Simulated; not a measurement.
How long does CCSD(T) take for CH7FOSi2?

CH7FOSi2 (SMILES C[SiH](F)O[SiH3]) has 12 atoms, and is taken here as neutral and with spin multiplicity 1. A run at the CCSD(T)/def2-SVP level (113 basis functions) finished in 11 s, on 2 threads of an Intel Xeon at 2.7 GHz. Every run below took under a minute.

Neighbour distances include: Si–F 1.63 Å, Si–O 1.65 to 1.66 Å, Si–C 1.85 Å, Si–H 1.49 Å. Single points, computed with an electronic-structure code. Hardware for each run: 2 threads of an Intel Xeon at 2.7 GHz.

Method   Basis                       Energy (hartree)  Correlation energy (hartree)  Wall time  Notes
MP2      def2-TZVPP (275 functions)  −795.32291        −0.90782                      7.5 s      13 frozen orbitals
CCSD(T)  def2-SVP (113 functions)    −794.70185        −0.77563                      11 s       13 frozen orbitals

No cost ratio is given, since the runs differ in settings.

Neighbour distances at the start include: Si–F 1.60 Å, Si–O 1.65 to 1.66 Å, Si–C 1.86 Å, Si–H 1.45 to 1.49 Å. Geometry optimisation, computed with an electronic-structure code. Settings: def2-SVP (113 functions). B3LYP-D4 took 40 s on 4 threads of an AMD EPYC 7R43 (Zen 3). Result: energy −796.22871 hartree, dipole 1.43 D.

Another geometry was used too. Neighbour distances include: Si–F 1.61 Å, Si–O 1.61 to 1.62 Å, Si–C 1.89 Å, Si–H 1.45 to 1.46 Å. Single point, run with an electronic-structure code. Settings: def2-SVP (113 functions); no search from other starts. r²SCAN-D4 took 2.2 s on 2 threads of an Intel Xeon at 2.7 GHz. Result: energy −796.00707 hartree.

The CCSD(T)/def2-SVP run was launched with:
    dft run input.yaml --threads 2 --pin off --max-ram 4350MiB --events-out events.jsonl --progress --plain --runs-dir runs

Each time is the wall time of a single run on a shared host, where other jobs can slow it. The times of the program are those of a development build of December 2026. Unless noted, its times include a search for a lower state from other starts. The results hold for the settings shown, and need not be converged.
